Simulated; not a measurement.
# How long does CCSD(T) take for C7H10O?

C7H10O (SMILES C#CC1CCCC1O) has 18 atoms, and is taken here as neutral and with spin multiplicity 1. A run at the CCSD(T)/def2-SVP level (162 basis functions) took 1.9 min, on 2 threads of an Arm Neoverse V2. Every run below took under five minutes.

Neighbour distances: C–O 1.41 Å, C–C 1.22 to 1.56 Å, O–H 0.97 Å, C–H 1.07 to 1.11 Å. Single points, computed with an electronic-structure code. Each one ran with 2 threads of an Arm Neoverse V2.

| Method | Basis | Energy (hartree) | Correlation energy (hartree) | Wall time | Notes |
| --- | --- | --- | --- | --- | --- |
| MP2 | def2-TZVPP (388 functions) | −347.21371 | −1.39131 | 25 s | 8 frozen orbitals |
| CCSD(T) | def2-SVP (162 functions) | −346.67994 | −1.24501 | 1.9 min | 8 frozen orbitals |

No cost ratio is given, since the runs differ in settings.

Another geometry was used too. Neighbour distances: C–O 1.40 Å, C–C 1.20 to 1.56 Å, O–H 0.97 Å, C–H 1.05 to 1.10 Å. Single point, computed with an electronic-structure code. Settings: def2-SVP (162 functions); no search from other starts. r²SCAN-D4 took 4.2 s on 2 threads of an Arm Neoverse V2. Result: energy −347.44644 hartree, HOMO–LUMO gap 6.61 eV.

The CCSD(T)/def2-SVP run was launched with `dft run input.yaml --threads 2 --pin off --max-ram 5220MiB --events-out events.jsonl --progress --plain --runs-dir runs`.

Times are wall-clock times, each measured once on a host shared with other jobs, which makes it rough. The program was a development build of December 2026, and later builds may differ in speed. Unless noted, its times include a search for a lower state from other starts. Results belong to these settings; their convergence is not shown here.
